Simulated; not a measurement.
# Sr2Se: results and run times by method

Sr2Se has 3 atoms, and is taken here as neutral and with spin multiplicity 5, which need not be its ground state. A run at the CCSD(T)/def2-TZVPP level (128 basis functions) needed 43 s, on 4 threads of an Arm Neoverse V1, building on an earlier run. Every run below took under a minute.

Neighbour distances: Sr–Sr 3.70 Å, Sr–Se 3.08 Å. Single points, computed with an electronic-structure code. Settings: unrestricted; no search from other starts. Hardware for each run: 4 threads of an Arm Neoverse V1.

| Method | Basis | Energy (hartree) | Correlation energy (hartree) | Wall time | Notes |
| --- | --- | --- | --- | --- | --- |
| BLYP-D4 | def2-TZVP (114 functions) | −2462.90546 | – | 3.1 s | core potential; started from an earlier run |
| PBE-D4 | def2-TZVP (114 functions) | −2462.57665 | – | 2.8 s | core potential; started from an earlier run |
| r²SCAN-D4 | def2-TZVP (114 functions) | −2462.95449 | – | 8.0 s | core potential; started from an earlier run |
| HF | STO-3G (62 functions) | −8571.73329 | – | 0.60 s |  |
| LC-ωPBE | def2-TZVP (114 functions) | −2462.63921 | – | 13 s | core potential; started from an earlier run |
| r²SCAN0-D4 | def2-TZVP (114 functions) | −2462.90996 | – | 10 s | core potential; started from an earlier run |
| r²SCANh-D4 | def2-TZVP (114 functions) | −2462.93638 | – | 7.5 s | core potential; started from an earlier run |
| B2PLYP | def2-TZVP (114 functions) | −2462.39543 | – | 8.5 s | 9 frozen orbitals; core potential; started from an earlier run |
| MP2 | def2-TZVP (114 functions) | −2461.11973 | −0.53918 | 2.7 s | 9 frozen orbitals; core potential; started from an earlier run |
| RPA@PBE | def2-TZVP (114 functions) | −2461.39576 | −0.85821 | 3.6 s | 9 frozen orbitals; core potential; started from an earlier run |
| CCSD(T) | def2-TZVPP (128 functions) | −2461.25970 | −0.67879 | 43 s | 9 frozen orbitals; core potential; started from an earlier run |

No ratio to PBE-D4/def2-TZVP is drawn for the higher levels, because of different settings or a start from an earlier run. The T1 diagnostic reaches 0.091, so coupled cluster is less dependable here than usual.

The CCSD(T)/def2-TZVPP run was launched with `dft run in.yaml --threads 4 --pin off --events-out ev --progress --plain --max-ram 3916MiB`.

Each time is the wall time of a single run on a shared host, where other jobs can slow it. The times of the program are those of a development build of December 2026. The results hold for the settings shown, and need not be converged.
